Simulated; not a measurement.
# AlSiH4: results and run times by method

AlSiH4 has 6 atoms, and is taken here with a charge of −1 and with spin multiplicity 1. A run at the CCSD(T)/def2-TZVPPD level (164 basis functions) took 9.5 s, on 2 threads of an Arm Neoverse V1. Every run below took under ten seconds.

Neighbour distances: Al–Si 2.36 Å, Si–H 1.52 Å, Al–H 1.63 Å. Single points, computed with an electronic-structure code. Settings: def2-TZVPPD (164 functions). Each run used 2 threads of an Arm Neoverse V1.

| Method | Energy (hartree) | Correlation energy (hartree) | HOMO–LUMO gap (eV) | Wall time | Notes |
| --- | --- | --- | --- | --- | --- |
| PBE-D4 | −534.04682 | – | – | 1.5 s |  |
| r²SCAN-D4 | −534.27902 | – | – | 2.7 s |  |
| B3LYP-D4 | −534.39555 | – | – | 2.1 s |  |
| PBE0-D4 | −534.09755 | – | 3.35 | 1.8 s |  |
| ωB97M-V | −534.27684 | – | – | 7.0 s |  |
| CCSD(T) | −533.44546 | −0.28496 | – | 9.5 s | 10 frozen orbitals |

On like hardware and at like settings, r²SCAN-D4 took about 1.8 times as long as PBE-D4, ωB97M-V about 4.7 times and CCSD(T) about 6.3 times.

The CCSD(T) run was launched with `dft run in.yaml --threads 2 --pin off --events-out ev --progress --plain --max-ram 4352MiB`.

Each time is the wall time of a single run on a host shared with other jobs, which makes it rough. The times of the program are those of a development build of December 2026. Unless noted, its times include a search for a lower state from other starts. The results hold for the settings shown, and need not be converged.
